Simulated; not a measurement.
# The cost of calculations on AlNH

AlNH has 3 atoms, and is taken here with a charge of +1 and with spin multiplicity 5, which need not be its ground state. A run at the CCSD(T)/def2-QZVPP level (157 basis functions) took 40 s, on 4 threads of an Arm Neoverse V2. Every run below took under a minute.

Neighbour distances: Al–N 1.91 Å, N–H 1.03 Å. Single points, computed with an electronic-structure code.

| Method | Basis | Energy (hartree) | Correlation energy (hartree) | Wall time | Hardware | Notes |
| --- | --- | --- | --- | --- | --- | --- |
| PBE | cc-pVDZ (37 functions) | −297.01741 | – | 1.4 s | 1 thread, AMD EPYC 7R13 (Zen 3) | unrestricted |
| r²SCAN | cc-pVDZ (37 functions) | −297.17705 | – | 2.9 s | 1 thread, AMD EPYC 7R13 (Zen 3) | unrestricted |
| HF | cc-pVDZ (37 functions) | −296.52222 | – | 0.49 s | 1 thread, AMD EPYC 7R13 (Zen 3) | unrestricted |
| B3LYP | cc-pVDZ (37 functions) | −297.24085 | – | 2.1 s | 1 thread, AMD EPYC 7R13 (Zen 3) | unrestricted |
| PBE0 | cc-pVDZ (37 functions) | −297.05304 | – | 1.3 s | 1 thread, AMD EPYC 7R13 (Zen 3) | unrestricted |
| ωB97M-V | cc-pVDZ (37 functions) | −297.18227 | – | 4.5 s | 1 thread, AMD EPYC 7R13 (Zen 3) | unrestricted |
| B2PLYP | cc-pVDZ (37 functions) | −297.05913 | – | 1.9 s | 1 thread, AMD EPYC 7R13 (Zen 3) | 6 frozen orbitals; unrestricted |
| MP2 | 6-31G (24 functions) | −296.54047 | −0.06734 | 0.46 s | 1 thread, Intel Xeon at 2.5 GHz | no frozen orbitals; restricted open-shell; no search from other starts; density fitting; also forces |
| RPA@PBE | cc-pVDZ (37 functions) | −296.74898 | −0.23896 | 2.3 s | 1 thread, AMD EPYC 7R13 (Zen 3) | 6 frozen orbitals; unrestricted |
| MRCISD+Q(4,6) | 6-31G (24 functions) | −296.55680 | – | 4.4 s | 1 thread, Intel Xeon at 2.5 GHz | restricted open-shell |
| CCSD(T) | cc-pVDZ (37 functions) | −296.65688 | −0.13465 | 2.0 s | 1 thread, AMD EPYC 7R13 (Zen 3) | 6 frozen orbitals; unrestricted |
| CCSD(T) | def2-QZVPP (157 functions) | −296.73649 | −0.17972 | 40 s | 4 threads, Arm Neoverse V2 | 6 frozen orbitals; unrestricted |
| CCSDT | 6-31G (24 functions) | −296.55677 | −0.08362 | 22 s | 1 thread, Intel Xeon at 2.5 GHz | no frozen orbitals; restricted open-shell |
| CCSDT(Q) | cc-pVDZ (37 functions) | −296.65747 | −0.13524 | 8.5 s | 1 thread, AMD EPYC 7R13 (Zen 3) | 6 frozen orbitals; unrestricted |
| CCSDTQ | cc-pVDZ (37 functions) | −296.65748 | −0.13526 | 30 s | 1 × NVIDIA H100 + 2 threads, AMD EPYC 7R13 (Zen 3) | 6 frozen orbitals; unrestricted |
| full CI | 6-31G (24 functions) | −296.55265 | – | 44 s | 1 thread, Intel Xeon at 2.5 GHz | 6 frozen orbitals; restricted open-shell |

No ratio to PBE/cc-pVDZ is drawn for the higher levels, because of different hardware or settings or searches for a lower state. CCSDTQ/cc-pVDZ lies 0.60 millihartree below CCSD(T)/cc-pVDZ.

The CCSD(T)/def2-QZVPP run was launched with `dft run in.yaml --threads 4 --pin off --events-out ev --progress --plain --max-ram 9574MiB`.

Each time is the wall time of a single run on a shared host, where other jobs can slow it. Other jobs may have used the GPU too. The program was a development build of December 2026, and later builds may differ in speed. Unless noted, its times include a search for a lower state from other starts. Results belong to these settings; their convergence is not shown here.
